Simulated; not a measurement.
What PBEsol and r²SCAN cost for MgCdTe2

The system is a periodic cell of composition MgCdTe2. A run at the r²SCAN level (64 atoms, 1×1×1 shifted k mesh) took 12 s, on one NVIDIA H100 GPU and 4 threads of an AMD EPYC 7R13 (Zen 3).

Cell: 64 atoms, space group P1, edges of 12.927 Å, angles of 90°, 33.75 Å³ per atom. Single point with forces, populations and analysis of states, computed with an electronic-structure code. Settings: plane waves to 500 eV with PAW; a 1×1×1 shifted k mesh; no spin polarisation; symmetry off. r²SCAN took 12 s on one NVIDIA H100 GPU and 4 threads of an AMD EPYC 7R13 (Zen 3). Result: gap 2.84 eV, largest force 0.141 eV/Å.

Starting cell: 64 atoms, space group P1, edges of 12.928 Å, angles of 90°, 33.76 Å³ per atom. Relaxation of the atoms and part of the cell, computed with an electronic-structure code. Further output: populations. Settings: plane waves to 420 eV with PAW; a 1×1×1 shifted k mesh; no spin polarisation; symmetry off. PBEsol took 9.0 s on one NVIDIA H100 GPU and 4 threads of an AMD EPYC 7R13 (Zen 3). Result: relaxed volume 33.75 Å³/atom, gap 2.26 eV.

The r²SCAN run was launched with:
    dft run in.yaml --threads 4 --pin off --max-ram 42750MiB --runs-dir r --events-out ev --progress --plain --backend cuda --devices 0, --max-vram 37GiB

Times are wall-clock times, each measured once on a host shared with other jobs, which makes it rough. Other jobs may have used the GPU too. The times of the program are those of a development build of December 2026. Gaps are read on the k mesh, which can miss the band edges. Results belong to these settings; their convergence is not shown here.
